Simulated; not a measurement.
# The cost of calculations on C2H9PSi

C2H9PSi (SMILES C[SiH](C)P) has 13 atoms, and is taken here as neutral and with spin multiplicity 1. A run at the CCSD(T)/def2-TZVPP level (272 basis functions) finished in 48 s, on 4 threads of an AMD EPYC 9R45 (Zen 5).

Neighbour distances include: Si–P 2.26 Å, Si–C 1.87 Å, P–H 1.42 Å, Si–H 1.49 Å. Single points, run with an electronic-structure code. Hardware for each run: 4 threads of an AMD EPYC 9R45 (Zen 5).

| Method | Basis | Energy (hartree) | Correlation energy (hartree) | HOMO–LUMO gap (eV) | Dipole (D) | Wall time | Notes |
| --- | --- | --- | --- | --- | --- | --- | --- |
| LDA | def2-TZVPP (272 functions) | −709.32440 | – | 5.69 | – | 0.70 s |  |
| BLYP-D4 | def2-TZVPP (272 functions) | −712.50371 | – | 5.69 | – | 1.1 s |  |
| B97M-V | def2-TZVPP (272 functions) | −712.39462 | – | 6.22 | – | 3.5 s |  |
| r²SCAN-D4 | def2-TZVPP (272 functions) | −712.44733 | – | 6.30 | 1.58 | 2.0 s | also forces |
| BHLYP-D4 | def2-TZVPP (272 functions) | −712.50593 | – | 9.46 | – | 1.4 s |  |
| HSE06-D4 | def2-TZVPP (272 functions) | −712.18439 | – | 6.94 | – | 1.6 s |  |
| PBE0-D4 | def2-TZVPP (272 functions) | −712.20437 | – | 7.71 | – | 1.5 s |  |
| PBE-QIDH | def2-TZVPP (272 functions) | −712.01468 | – | – | – | 2.7 s | 12 frozen orbitals |
| MP2 | def2-QZVPP (524 functions) | −711.43695 | −0.69025 | – | – | 11 s | 12 frozen orbitals |
| RPA@PBE | def2-TZVPP (272 functions) | −711.83529 | −1.16036 | – | – | 2.3 s | 12 frozen orbitals |
| CCSD(T) | def2-TZVPP (272 functions) | −711.46240 | −0.73841 | – | – | 48 s | 12 frozen orbitals |

With matching settings and hardware, PBE-QIDH/def2-TZVPP took about 2.6 times as long as BLYP-D4/def2-TZVPP, RPA@PBE/def2-TZVPP about 2.2 times and CCSD(T)/def2-TZVPP about 46 times. No ratio to BLYP-D4/def2-TZVPP is drawn for r²SCAN-D4/def2-TZVPP or MP2/def2-QZVPP, since the runs differ in settings.

The CCSD(T)/def2-TZVPP run was launched with `dft run in.yaml --threads 4 --pin off --events-out ev --progress --plain --max-ram 10444MiB`.

Each time is the wall time of a single run on a shared host, where other jobs can slow it. The times of the program are those of a development build of December 2026. Unless noted, its times include a search for a lower state from other starts. Results belong to these settings; their convergence is not shown here.
